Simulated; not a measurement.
# C2H8AlClSi: results and run times by method

C2H8AlClSi (SMILES [AlH2][CH2]C[SiH2]Cl) has 13 atoms, and is taken here as neutral and with spin multiplicity 3, which need not be its ground state. A run at the B2GP-PLYP/def2-mTZVPP level (154 basis functions) finished in 13 s, on 4 threads of an Arm Neoverse V2.

Neighbour distances include: Si–Cl 2.07 Å, Si–C 1.87 Å, Al–C 1.96 Å, C–C 1.54 Å. Single points with forces, computed with an electronic-structure code. Settings: unrestricted. Hardware for each run: 4 threads of an Arm Neoverse V2.

| Method | Basis | Energy (hartree) | Dipole (D) | Wall time | Notes |
| --- | --- | --- | --- | --- | --- |
| B97M-V | def2-TZVPP (300 functions) | −1072.83704 | 4.87 | 18 s | no search from other starts |
| B2GP-PLYP | def2-mTZVPP (154 functions) | −1072.40199 | – | 13 s | 17 frozen orbitals; density fitting |

No ratio is drawn from the two times, since the runs differ in settings.

The B2GP-PLYP/def2-mTZVPP run was launched with `dft run in.yaml --threads 4 --pin off --events-out ev --progress --plain --max-ram 10444MiB`.

Each time is the wall time of a single run on a host shared with other jobs, which makes it rough. The program was a development build of December 2026, and later builds may differ in speed. Unless noted, its times include a search for a lower state from other starts. The results hold for the settings shown, and need not be converged.
